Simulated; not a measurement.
Ge3F6: results and run times by method

Ge3F6 has 9 atoms, and is taken here as neutral and with spin multiplicity 3, which need not be its ground state. A run at the PBE-QIDH/def2-TZVP level (330 basis functions) needed 45 s, on 4 threads of an Intel Xeon 6975P-C (Granite Rapids), building on an earlier run.

Neighbour distances: Ge–F 1.72 to 2.15 Å. Single points, run with an electronic-structure code. Settings: def2-TZVP (330 functions); unrestricted; no search from other starts. Each one ran with 4 threads of an Intel Xeon 6975P-C (Granite Rapids).

Method    Energy (hartree)  Wall time  Notes
PBE-D4    −6829.01622       8.5 s      started from an earlier run
PBE0-D4   −6829.13487       39 s
PBE-QIDH  −6828.05016       45 s       33 frozen orbitals; started from an earlier run

No ratio to PBE-D4 is drawn for PBE0-D4 or PBE-QIDH, because of different settings or a start from an earlier run.

The PBE-QIDH run was launched with:
    dft run in.yaml --threads 4 --pin off --events-out ev --progress --plain --max-ram 6963MiB

Times are wall-clock times, each measured once on a shared host, where other jobs can slow it. The program was a development build of December 2026, and later builds may differ in speed. Results belong to these settings; their convergence is not shown here.
